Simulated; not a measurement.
# NaVGe2O6: results and run times by method

The system is a crystal of composition NaVGe2O6. A run at the r²SCAN+U level (20 atoms, 4×4×4 k mesh) took 20 s, on 6 threads of an Intel Xeon 6975P-C (Granite Rapids). Every run below took under five minutes.

Cell: 20 atoms, space group C2/c, edges of 6.663, 6.663 and 5.486 Å, angles of 102.2°, 102.2° and 83.3°, 11.60 Å³ per atom. Single points with forces and stress, run with an electronic-structure code.

| Method | Basis | k mesh | Gap (eV) | Pressure (GPa) | Largest force (eV/Å) | Net moment (μB) | Wall time | Hardware | Notes |
| --- | --- | --- | --- | --- | --- | --- | --- | --- | --- |
| PBE+U | PAW, 420 eV | 2×2×3 | 2.17 | 8.2 | 0.610 | 4.00 | 94 s | 8 threads, Intel Xeon at 2.5 GHz (Skylake/Cascade Lake) | U = 3.25 eV on V; spin-polarised; also populations |
| r²SCAN+U | PAW (an earlier set), 500 eV | 4×4×4 | 0.09 | 0.5 | 0.735 | – | 20 s | 6 threads, Intel Xeon 6975P-C (Granite Rapids) | U = 1 eV on V; no spin polarisation |

No ratio is drawn from the two times, since the runs differ in hardware and settings. The forces show that the atoms are well away from equilibrium.

The r²SCAN+U run was launched with `dft run input.yaml --threads 6 --pin off --max-ram 14336MiB --backend cpu --events-out ev --progress --plain --runs-dir out`.

Times are wall-clock times, each measured once on a shared host, where other jobs can slow it. The program was a development build of December 2026, and later builds may differ in speed. With spin, its times can include a search for a lower state. Gaps are read on the k mesh, which can miss the band edges. The results hold for the settings shown, and need not be converged.
